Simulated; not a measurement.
# What PBE and CCSDT(Q) cost for CHNSi

CHNSi has 4 atoms, and is taken here as neutral and with spin multiplicity 5, which need not be its ground state. A run at the CCSDT(Q)/cc-pVTZ level (108 basis functions) took 63 s, on one NVIDIA H100 GPU and 2 threads of an AMD EPYC 7R13 (Zen 3). Every run below took under five minutes.

Neighbour distances: Si–N 1.68 Å, C–N 1.21 Å, C–H 1.08 Å. Single points, computed with an electronic-structure code. Settings: unrestricted.

| Method | Basis | Energy (hartree) | Correlation energy (hartree) | Wall time | Hardware | Notes |
| --- | --- | --- | --- | --- | --- | --- |
| PBE | cc-pVTZ (108 functions) | −382.46194 | – | 8.5 s | 1 × NVIDIA H100 + 2 threads, AMD EPYC 7R13 (Zen 3) |  |
| r²SCAN | cc-pVTZ (108 functions) | −382.65341 | – | 10 s | 1 × NVIDIA H100 + 2 threads, AMD EPYC 7R13 (Zen 3) |  |
| HF | cc-pVTZ (108 functions) | −381.67289 | – | 7.0 s | 1 thread, AMD EPYC 7R13 (Zen 3) |  |
| B3LYP | cc-pVTZ (108 functions) | −382.73502 | – | 12 s | 1 × NVIDIA H100 + 2 threads, AMD EPYC 7R13 (Zen 3) |  |
| PBE0 | cc-pVTZ (108 functions) | −382.49001 | – | 12 s | 1 × NVIDIA H100 + 2 threads, AMD EPYC 7R13 (Zen 3) |  |
| ωB97M-V | cc-pVTZ (108 functions) | −382.65478 | – | 15 s | 1 × NVIDIA H100 + 2 threads, AMD EPYC 7R13 (Zen 3) |  |
| B2PLYP | cc-pVTZ (108 functions) | −382.52212 | – | 12 s | 1 × NVIDIA H100 + 2 threads, AMD EPYC 7R13 (Zen 3) | 7 frozen orbitals |
| MP2 | 6-31G* (51 functions) | −381.89314 | −0.28749 | 3.1 s | 1 thread, Intel Xeon at 2.5 GHz | 7 frozen orbitals; no search from other starts; also forces |
| RPA@PBE | cc-pVTZ (108 functions) | −382.27962 | −0.64866 | 15 s | 1 × NVIDIA H100 + 2 threads, AMD EPYC 7R13 (Zen 3) | 7 frozen orbitals |
| CCSD(T) | cc-pVTZ (108 functions) | −382.08009 | −0.40719 | 34 s | 1 × NVIDIA H100 + 2 threads, AMD EPYC 7R13 (Zen 3) | 7 frozen orbitals |
| CCSD(T) | def2-QZVPP (214 functions) | −382.11794 | −0.43093 | 50 s | 4 threads, Intel Xeon 6975P-C (Granite Rapids) | 7 frozen orbitals |
| CCSDT(Q) | cc-pVTZ (108 functions) | −382.08241 | −0.40951 | 63 s | 1 × NVIDIA H100 + 2 threads, AMD EPYC 7R13 (Zen 3) | 7 frozen orbitals |

No ratio to PBE/cc-pVTZ is drawn for the higher levels, because of different hardware or settings or searches for a lower state. CCSDT(Q)/cc-pVTZ lies 2.32 millihartree below CCSD(T)/cc-pVTZ.

The CCSDT(Q)/cc-pVTZ run was launched with `dft run in.yaml --threads 2 --pin off --events-out ev --progress --plain --max-ram 24576MiB --backend cuda --devices 0, --max-vram 18GiB`.

Each time is the wall time of a single run on a host shared with other jobs, which makes it rough. Other jobs may have used the GPU too. The program was a development build of December 2026, and later builds may differ in speed. Unless noted, its times include a search for a lower state from other starts. The results hold for the settings shown, and need not be converged.
